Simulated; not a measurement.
# Zn8Ga16HO32: results and run times by method

The system is a supercell of composition Zn8Ga16HO32 with a charge of +1 per cell. A run at the HSE06 level (57 atoms, 1×1×1 shifted k mesh) needed 14 s, on one NVIDIA GB200 GPU and 8 threads of an Arm Neoverse V2.

Cell: 57 atoms, edges of 8.340 Å, angles of 90°, 10.18 Å³ per atom. Single point with forces, populations and analysis of states, computed with an electronic-structure code. Settings: plane waves to 420 eV with PAW; a 1×1×1 shifted k mesh; no spin polarisation; symmetry off. HSE06 took 14 s on one NVIDIA GB200 GPU and 8 threads of an Arm Neoverse V2. Result: gap 5.53 eV, largest force 0.906 eV/Å.

The forces show that the atoms are well away from equilibrium.

Starting cell: 57 atoms, edges of 8.340 Å, angles of 90°, 10.18 Å³ per atom. Its atoms' positions may differ from those above. Relaxation of the atoms, computed with an electronic-structure code. Further output: populations. Settings: plane waves to 420 eV with PAW; a 1×1×1 shifted k mesh; no spin polarisation; symmetry off. PBEsol took 8.9 s on one NVIDIA GB200 GPU and 8 threads of an Arm Neoverse V2. Result: gap 3.69 eV.

The HSE06 run was launched with `dft run in.yaml --threads 8 --pin off --max-ram 118750MiB --runs-dir r --events-out ev --progress --plain --backend cuda --devices 0, --max-vram 170GiB`.

Each time is the wall time of a single run on a shared host, where other jobs can slow it. Other jobs may have used the GPU too. The times of the program are those of a development build of December 2026. Gaps lie between the cell's highest filled and lowest empty level on the k mesh. The 1×1×1 mesh is coarse, and a denser one would cost more. Results belong to these settings; their convergence is not shown here.
